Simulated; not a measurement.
# The cost of calculations on IrPt

The system is a crystal of composition IrPt. A relaxation of cell and atoms at the r²SCAN level (8 atoms, 8×8×8 k mesh) took 6.5 min, on 1 thread of an AMD EPYC 7R43 (Zen 3).

Starting cell: 8 atoms, space group Imma, edges of 5.504 Å, angles of 60°, 14.74 Å³ per atom. Relaxation of cell and atoms, computed with an electronic-structure code. Further output: fields on a grid. Settings: plane waves to 500 eV with PAW; an 8×8×8 k mesh; no spin polarisation. r²SCAN took 6.5 min on 1 thread of an AMD EPYC 7R43 (Zen 3). Result: relaxed volume 14.73 Å³/atom, no gap.

Starting cell: 8 atoms, space group Fd-3m, edges of 5.544 Å, angles of 60°, 15.06 Å³ per atom. Relaxation of cell and atoms, run with an electronic-structure code. Settings: plane waves to 420 eV with PAW; an 8×8×8 k mesh; no spin polarisation. PBE took 66 s on 1 thread of an Intel Xeon Platinum 8488C (Sapphire Rapids). Result: relaxed volume 15.05 Å³/atom, no gap.

The r²SCAN run was launched with `dft run input.yaml --threads 1 --pin off --max-ram 2560MiB --backend cpu --events-out ev --progress --plain --runs-dir out`.

Times are wall-clock times, each measured once on a host shared with other jobs, which makes it rough. The program was a development build of December 2026, and later builds may differ in speed. Results belong to these settings; their convergence is not shown here.
